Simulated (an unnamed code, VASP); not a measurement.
# Timings for CaSiN2: PBE, G₀W₀@PBE and more

The system is a crystal of composition CaSiN2. A run at the G₀W₀@PBE level (4 atoms, 4×4×4 k mesh) needed 11 min in the unnamed code, on 2 threads of an Arm Neoverse N1.

Cell: 4 atoms, space group P-4m2, edges of 3.069, 3.069 and 5.269 Å, angles of 90°, 12.40 Å³ per atom. Single points, run with the unnamed code. Settings: no spin polarisation.

| Method | Basis | k mesh | Gap (eV) | Pressure (GPa) | Largest force (eV/Å) | Correlation energy (eV/atom) | Wall time | Hardware | Notes |
| --- | --- | --- | --- | --- | --- | --- | --- | --- | --- |
| PBE | PAW, 420 eV | 8×8×6 | 1.39 | 3.3 | 0.212 | – | 8.2 s | 2 threads, Arm Neoverse N1 | also forces, stress and bands on a path |
| r²SCAN | PAW, 500 eV | 8×8×6 | 1.76 | 0.0 | 0.004 | – | 15 s | 2 threads, Arm Neoverse N1 | also forces, stress, bands on a path and fields on a grid |
| HSE06 | PAW, 420 eV | 4×4×4 | 2.64 | −0.5 | 0.011 | – | 11 s | 4 threads, Intel Xeon Platinum 8488C (Sapphire Rapids) | also forces, stress and bands on a path |
| PBE0 | PAW, 420 eV | 6×6×4 | 3.36 | −0.5 | 0.022 | – | 90 s | 2 threads, Arm Neoverse N1 | also forces, stress and bands on a path |
| RPA@PBE | norm-conserving potentials, 1240 eV | 4×4×2 | – | – | – | −10.741 | 24 min | 1 × NVIDIA H100 + 2 threads, AMD EPYC 7R13 (Zen 3) | response to 480 eV, extrapolated |
| G₀W₀@PBE | PAW, 420 eV | 4×4×4 | 2.62 | – | – | – | 11 min | 2 threads, Arm Neoverse N1 | 367 empty bands; screening to 220 eV; contour deformation |

No ratio to PBE is drawn for the higher levels, since the runs differ in hardware or settings. The 2.62 eV of G₀W₀@PBE is a quasiparticle gap; its starting point has 1.39 eV.

Starting cell: 4 atoms, space group P-4m2, edges of 3.095, 3.095 and 5.288 Å, angles of 90°, 12.66 Å³ per atom. Relaxation of cell and atoms, run with VASP 6.6.1. Settings: plane waves to 660 eV with PAW (Ca_sv, N, Si); an 8×8×4 k mesh; no spin polarisation. r²SCAN result: relaxed volume 12.46 Å³/atom, gap 1.72 eV.

r²SCAN includes a first relaxation with PBE.

Starting cell: 4 atoms, space group P-4m2, edges of 3.069, 3.069 and 5.269 Å, angles of 90°, 12.40 Å³ per atom. Relaxation of cell and atoms, computed with the unnamed code. Further output: fields on a grid. Settings: plane waves to 420 eV with PAW; a 6×6×4 k mesh; no spin polarisation. HSE06 took 2.4 min on 2 threads of an Arm Neoverse N1. Result: relaxed volume 12.37 Å³/atom, gap 2.66 eV.

The G₀W₀@PBE run was launched with `dft run input.yaml --threads 2 --pin off --max-ram 2211MiB --backend cpu --events-out ev --progress --plain --runs-dir out`.

Each time is the wall time of a single run on a host shared with other jobs, which makes it rough. Other jobs may have used the GPU too. The times of the unnamed code are those of a development build of December 2026. Gaps are read on the k mesh, which can miss the band edges. The results hold for the settings shown, and need not be converged.
